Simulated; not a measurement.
# NiH8O4 at 3 levels of theory: results, times and hardware

NiH8O4 has 13 atoms, and is taken here with a charge of +1 and with spin multiplicity 2. A run at the PBE0-D4/def2-TZVP level (217 basis functions) finished in 28 s, on 4 threads of an Intel Xeon Platinum 8259CL (Cascade Lake). Every run below took under a minute.

Neighbour distances: Ni–O 1.96 to 2.00 Å, O–H 0.98 Å. Single points, run with an electronic-structure code. Settings: def2-TZVP (217 functions); unrestricted; no search from other starts. Each one ran with 4 threads of an Intel Xeon Platinum 8259CL (Cascade Lake).

| Method | Energy (hartree) | Wall time | Notes |
| --- | --- | --- | --- |
| PBE-D4 | −1813.44922 | 4.2 s | started from an earlier run |
| r²SCAN-D4 | −1813.84677 | 8.5 s | started from an earlier run |
| PBE0-D4 | −1813.45048 | 28 s |  |

No ratio to PBE-D4 is drawn for r²SCAN-D4 or PBE0-D4, because of different settings or a start from an earlier run.

The PBE0-D4 run was launched with `dft run in.yaml --threads 4 --pin off --events-out ev --progress --plain --max-ram 8704MiB`.

Times are wall-clock times, each measured once on a shared host, where other jobs can slow it. The times of the program are those of a development build of December 2026. Results belong to these settings; their convergence is not shown here.
